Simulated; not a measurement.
# Sr3Ti3Rh8O9: results and run times by method

The system is an interface cell of composition Sr3Ti3Rh8O9. A relaxation of the atoms and part of the cell at the r²SCAN level (23 atoms, 9×9×2 k mesh) finished in 43 min, on 8 threads of an AMD EPYC (Zen 3).

Starting cell: 23 atoms, edges of 3.907, 3.907 and 21.176 Å, angles of 90°. Relaxation of the atoms and part of the cell, run with an electronic-structure code. Further output: populations and fields on a grid. Settings: plane waves to 500 eV with PAW; a 9×9×2 k mesh; no spin polarisation. r²SCAN took 43 min on 8 threads of an AMD EPYC (Zen 3). Result: no gap.

Another structure of this composition, at the start: 23 atoms, edges of 3.936, 3.936 and 21.270 Å, angles of 90°. Relaxation of the atoms and part of the cell, run with an electronic-structure code. Further output: populations and fields on a grid. Settings: plane waves to 420 eV with PAW; a 9×9×2 k mesh; no spin polarisation. PBE took 35 min on 4 threads of an Arm Neoverse V1. Result: no gap.

The r²SCAN run was launched with `dft run input.yaml --threads 8 --pin off --max-ram 20480MiB --backend cpu --events-out ev --progress --plain --runs-dir out`.

Times are wall-clock times, each measured once on a host shared with other jobs, which makes it rough. The program was a development build of December 2026, and later builds may differ in speed. Results belong to these settings; their convergence is not shown here.
